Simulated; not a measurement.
# C2H7GaSi at 2 levels of theory: results, times and hardware

C2H7GaSi (SMILES CC[SiH2][Ga]) has 11 atoms, and is taken here as neutral and with spin multiplicity 1. A run at the r²SCAN-D4/def2-SVP level (113 basis functions) finished in 2.3 s, on 2 threads of an Arm Neoverse V1. Every run below took under ten seconds.

Neighbour distances include: Ga–Si 2.58 Å, Si–C 1.95 Å, C–C 1.52 Å, Si–H 1.49 to 1.50 Å. Single points, computed with an electronic-structure code. Each run used 2 threads of an Arm Neoverse V1.
- r²SCAN-D4 (def2-SVP, 113 functions; no search from other starts): 2.3 s; energy −2294.25199 hartree
- HF (STO-3G, 44 functions): 2.2 s; energy −2265.28026 hartree

No cost ratio is given, since the runs differ in settings.

The r²SCAN-D4/def2-SVP run was launched with `dft run input.yaml --threads 2 --pin off --max-ram 4350MiB --events-out events.jsonl --progress --plain --runs-dir runs`.

Each time is the wall time of a single run on a host shared with other jobs, which makes it rough. The program was a development build of December 2026, and later builds may differ in speed. Unless noted, its times include a search for a lower state from other starts. Results belong to these settings; their convergence is not shown here.
